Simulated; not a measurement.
# CH5O2Si at 11 levels of theory: results, times and hardware

CH5O2Si (SMILES C[SiH]([O])O) has 9 atoms, and is taken here as neutral and with spin multiplicity 2. A run at the CCSD(T)/def2-TZVPP level (205 basis functions) finished in 3.1 min, on 4 threads of an AMD EPYC 7B13 (Zen 3). Every run below took under five minutes.

Neighbour distances include: Si–O 1.64 to 1.65 Å, Si–C 1.85 Å, Si–H 1.50 Å, O–H 0.96 Å. Single points, run with an electronic-structure code. Settings: unrestricted. Each one ran with 4 threads of an AMD EPYC 7B13 (Zen 3).

| Method | Basis | Energy (hartree) | Correlation energy (hartree) | Dipole (D) | Wall time | Notes |
| --- | --- | --- | --- | --- | --- | --- |
| BLYP-D4 | def2-TZVPP (205 functions) | −481.14091 | – | – | 4.1 s |  |
| revPBE-D4 | def2-TZVPP (205 functions) | −481.06785 | – | – | 4.0 s |  |
| B97M-V | def2-TZVPP (205 functions) | −481.05897 | – | – | 16 s |  |
| r²SCAN-D4 | def2-TZVPP (205 functions) | −481.05628 | – | 1.52 | 10 s | also forces |
| CAM-B3LYP-D4 | def2-TZVPP (205 functions) | −481.11895 | – | – | 8.0 s |  |
| HSE06-D4 | def2-TZVPP (205 functions) | −480.83017 | – | – | 7.0 s |  |
| PBE0-D4 | def2-TZVPP (205 functions) | −480.84637 | – | – | 7.5 s |  |
| PBE-QIDH | def2-TZVPP (205 functions) | −480.73067 | – | – | 7.5 s | 8 frozen orbitals |
| MP2 | def2-QZVPP (391 functions) | −480.39541 | −0.78148 | – | 43 s | 8 frozen orbitals |
| RPA@PBE | def2-TZVPP (205 functions) | −480.74572 | −1.22610 | – | 7.5 s | 8 frozen orbitals |
| CCSD(T) | def2-TZVPP (205 functions) | −480.38473 | −0.78939 | – | 3.1 min | 8 frozen orbitals |

No ratio to BLYP-D4/def2-TZVPP is drawn for the higher levels, because of different settings or searches for a lower state.

The CCSD(T)/def2-TZVPP run was launched with `dft run in.yaml --threads 4 --pin off --events-out ev --progress --plain --max-ram 10444MiB`.

Times are wall-clock times, each measured once on a host shared with other jobs, which makes it rough. The program was a development build of December 2026, and later builds may differ in speed. Unless noted, its times include a search for a lower state from other starts. The results hold for the settings shown, and need not be converged.
